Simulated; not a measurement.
# Timings for C4H5FN2Se: HF and r²SCAN

C4H5FN2Se (SMILES CNc1cn[se]c1F) has 13 atoms, and is taken here as neutral and with spin multiplicity 1. A run at the r²SCAN-D4/def2-SVP level (155 basis functions) took 3.9 s, on 2 threads of an Intel Xeon at 2.7 GHz. Every run below took under ten seconds.

Neighbour distances include: N–Se 1.78 Å, C–Se 1.86 Å, C–F 1.35 Å, C–N 1.30 to 1.44 Å. Single points, run with an electronic-structure code. Each one ran with 2 threads of an Intel Xeon at 2.7 GHz.
- r²SCAN-D4 (def2-SVP, 155 functions; no search from other starts): 3.9 s; energy −2765.52333 hartree
- HF (STO-3G, 58 functions): 0.85 s; energy −2731.54663 hartree

No cost ratio is given, since the runs differ in settings.

The r²SCAN-D4/def2-SVP run was launched with `dft run input.yaml --threads 2 --pin off --max-ram 5220MiB --events-out events.jsonl --progress --plain --runs-dir runs`.

Each time is the wall time of a single run on a shared host, where other jobs can slow it. The times of the program are those of a development build of December 2026. Unless noted, its times include a search for a lower state from other starts. Results belong to these settings; their convergence is not shown here.
